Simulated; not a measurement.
# Timings for C3H7AlBF3: MP2 and CCSD(T)

C3H7AlBF3 (SMILES B[CH2][Al]([CH3])[C](F)(F)F) has 15 atoms, and is taken here as neutral and with spin multiplicity 1. A run at the CCSD(T)/def2-SVP level (151 basis functions) needed 2.4 min, on 2 threads of an Intel Xeon at 2.5 GHz (Skylake/Cascade Lake). Every run below took under five minutes.

Neighbour distances include: Al–C 1.95 to 2.03 Å, C–F 1.36 Å, B–C 1.52 Å, C–H 1.10 to 1.11 Å. Single points, run with an electronic-structure code. Hardware for each run: 2 threads of an Intel Xeon at 2.5 GHz (Skylake/Cascade Lake).
- MP2 (def2-TZVPP, 357 functions; 12 frozen orbitals): 45 s; energy −684.22697 hartree, correlation energy −1.43050 hartree
- CCSD(T) (def2-SVP, 151 functions; 12 frozen orbitals): 2.4 min; energy −683.37818 hartree, correlation energy −1.20049 hartree

No cost ratio is given, since the runs differ in settings.

The CCSD(T)/def2-SVP run was launched with `dft run input.yaml --threads 2 --pin off --max-ram 5220MiB --events-out events.jsonl --progress --plain --runs-dir runs`.

Each time is the wall time of a single run on a host shared with other jobs, which makes it rough. The program was a development build of December 2026, and later builds may differ in speed. Unless noted, its times include a search for a lower state from other starts. Results belong to these settings; their convergence is not shown here.
